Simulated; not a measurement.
# The cost of calculations on CH9NSi3

CH9NSi3 (SMILES [SiH3]N=C[SiH2][SiH3]) has 14 atoms, and is taken here as neutral and with spin multiplicity 1. A run at the CCSD(T)/def2-TZVPP level (314 basis functions) needed 14 min, on 4 threads of an Arm Neoverse V2.

Neighbour distances include: Si–Si 2.34 Å, Si–N 1.74 Å, Si–C 1.91 Å, C–N 1.26 Å. Single points, run with an electronic-structure code. Hardware for each run: 4 threads of an Arm Neoverse V2.

| Method | Basis | Energy (hartree) | Correlation energy (hartree) | HOMO–LUMO gap (eV) | Dipole (D) | Wall time | Notes |
| --- | --- | --- | --- | --- | --- | --- | --- |
| PBE-D4 | def2-TZVPP (314 functions) | −966.21137 | – | 2.79 | 1.05 | 3.4 s | also forces |
| r²SCAN-D4 | def2-TZVPP (314 functions) | −966.64684 | – | 3.17 | 1.14 | 6.0 s | also forces |
| B3LYP-D4 | def2-TZVPP (314 functions) | −966.87835 | – | 4.65 | 1.23 | 7.0 s | also forces |
| PBE0-D4 | def2-TZVPP (314 functions) | −966.30643 | – | 5.05 | – | 4.5 s |  |
| ωB97X-V | def2-TZVPP (314 functions) | −966.61750 | – | 9.60 | – | 11 s |  |
| B2PLYP | def2-TZVPP (314 functions) | −966.33387 | – | – | – | 8.5 s | 17 frozen orbitals |
| MP2 | def2-QZVPP (594 functions) | −965.22051 | −0.78860 | – | – | 32 s | 17 frozen orbitals |
| CCSD(T) | def2-TZVPP (314 functions) | −965.24352 | −0.84315 | – | – | 14 min | 17 frozen orbitals |

On like hardware and at like settings, r²SCAN-D4/def2-TZVPP took about 1.8 times as long as PBE-D4/def2-TZVPP, and B3LYP-D4/def2-TZVPP about 2.1 times. No ratio to PBE-D4/def2-TZVPP is drawn for the other higher levels, since the runs differ in settings.

The CCSD(T)/def2-TZVPP run was launched with `dft run in.yaml --threads 4 --pin off --events-out ev --progress --plain --max-ram 10444MiB`.

Times are wall-clock times, each measured once on a shared host, where other jobs can slow it. The program was a development build of December 2026, and later builds may differ in speed. Unless noted, its times include a search for a lower state from other starts. The results hold for the settings shown, and need not be converged.
